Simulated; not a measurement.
# Timings for Si2H3I: PBE, CCSD(T) and more

Si2H3I has 6 atoms, and is taken here as neutral and with spin multiplicity 1. A run at the CCSD(T)/def2-TZVPP level (176 basis functions) finished in 59 s, on 2 threads of an Arm Neoverse V1.

Neighbour distances: Si–I 2.54 to 2.78 Å, Si–Si 2.33 Å, Si–H 1.49 to 1.53 Å. Single points, computed with an electronic-structure code. Settings: def2-TZVPP (176 functions); core potential. Each one ran with 2 threads of an Arm Neoverse V1.

| Method | Energy (hartree) | Correlation energy (hartree) | HOMO–LUMO gap (eV) | Wall time | Notes |
| --- | --- | --- | --- | --- | --- |
| PBE-D4 | −878.19318 | – | – | 2.2 s |  |
| r²SCAN-D4 | −878.55818 | – | – | 4.5 s |  |
| B3LYP-D4 | −878.64413 | – | – | 3.1 s |  |
| PBE0-D4 | −878.27215 | – | 4.78 | 3.3 s |  |
| ωB97M-V | −878.43122 | – | – | 11 s |  |
| CCSD(T) | −877.02686 | −0.76170 | – | 59 s | 14 frozen orbitals |

With matching settings and hardware, r²SCAN-D4 took about 2.0 times as long as PBE-D4, ωB97M-V about 5.0 times and CCSD(T) about 26 times.

The CCSD(T) run was launched with `dft run in.yaml --threads 2 --pin off --events-out ev --progress --plain --max-ram 4352MiB`.

Times are wall-clock times, each measured once on a host shared with other jobs, which makes it rough. The times of the program are those of a development build of December 2026. Unless noted, its times include a search for a lower state from other starts. Results belong to these settings; their convergence is not shown here.
